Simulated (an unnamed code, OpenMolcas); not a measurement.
# Timings for C4H12Ge: PBE, CCSD(T) and more

C4H12Ge has 17 atoms, and is taken here with a charge of +1 and with spin multiplicity 2. A run at the CCSD(T)/def2-SVP level (148 basis functions) needed 87 s in the unnamed code, on 8 threads of an Arm Neoverse V1.

Neighbour distances: Ge–C 2.23 Å, C–C 1.48 to 1.58 Å, Ge–H 1.52 Å, C–H 1.10 Å. Single points, run with the unnamed code. Settings: def2-SVP (148 functions); unrestricted. Each one ran with 8 threads of an Arm Neoverse V1.

| Method | Energy (hartree) | Correlation energy (hartree) | Wall time | Notes |
| --- | --- | --- | --- | --- |
| PBE | −2235.37752 | – | 2.0 s |  |
| SVWN5 | −2231.23927 | – | 1.2 s |  |
| r²SCAN | −2235.82136 | – | 4.2 s |  |
| HF | −2233.13014 | – | 1.7 s |  |
| B3LYP | −2235.98133 | – | 2.4 s |  |
| PBE0-D4 | −2235.47893 | – | 2.5 s |  |
| ωB97M-V | −2235.69114 | – | 9.6 s |  |
| B2PLYP | −2235.34768 | – | 3.3 s | 13 frozen orbitals |
| MP2 | −2233.92377 | −0.79364 | 2.2 s | 13 frozen orbitals |
| RPA@PBE | −2234.41843 | −1.34889 | 6.9 s | 13 frozen orbitals |
| CCSD(T) | −2234.01931 | −0.88917 | 87 s | 13 frozen orbitals |

No ratio to PBE is drawn for the higher levels, because of different settings or searches for a lower state. MP2 gives 89 % of the correlation energy of CCSD(T).

Another geometry was used too. Neighbour distances: Ge–C 1.96 Å, C–C 1.52 to 1.53 Å, Ge–H 1.54 Å, C–H 1.09 to 1.10 Å. Single points, computed with OpenMolcas 26.06. Settings: 6-31G* (112 functions); unrestricted. Each one ran with 1 thread of an Intel Xeon Platinum 8259CL (Cascade Lake).

| Method | Energy (hartree) |
| --- | --- |
| PBE | −2235.43825 |
| r²SCAN | −2235.86594 |
| HF | −2233.16642 |
| B3LYP | −2236.03904 |

The CCSD(T)/def2-SVP run was launched with `dft run input.yaml --threads 8 --pin off --max-ram 17400MiB --events-out events.jsonl --progress --plain --runs-dir runs`.

Each time is the wall time of a single run on a shared host, where other jobs can slow it. The times of the unnamed code are those of a development build of December 2026. Unless noted, its times include a search for a lower state from other starts. Results belong to these settings; their convergence is not shown here.
